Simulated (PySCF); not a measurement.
# NdBr4: results and run times by method

NdBr4 has 5 atoms, and is taken here with a charge of −1 and with spin multiplicity 1. A run at the PBE0 level (161 basis functions) took 28 s in PySCF, on 4 threads of an AMD EPYC (Zen 3), building on an earlier run. Every run below took under a minute.

Neighbour distances: Nd–Br 2.78 Å. Single points with forces, run with PySCF 2.14.0. Settings: Nd lcecp-1-SVP with ECP49, Br def2-SVP (161 functions); density fitting; 3 f electrons in the core, outside the multiplicity; started from an earlier run. Each run used 4 threads of an AMD EPYC (Zen 3).

| Method | Energy (hartree) | HOMO–LUMO gap (eV) | Wall time |
| --- | --- | --- | --- |
| M06-L | −10329.37742 | 5.41 | 28 s |
| TPSS | −10329.41383 | 5.16 | 24 s |
| PBE0 | −10328.56643 | 6.92 | 28 s |
| TPSSh | −10329.43368 | 5.93 | 33 s |

No ratio to M06-L is drawn for PBE0 or TPSSh, because of a start from an earlier run.

The PBE0 run was launched with `OMP_NUM_THREADS=4 python run.py`.

Times are wall-clock times, each measured once on a shared host, where other jobs can slow it. The results hold for the settings shown, and need not be converged.
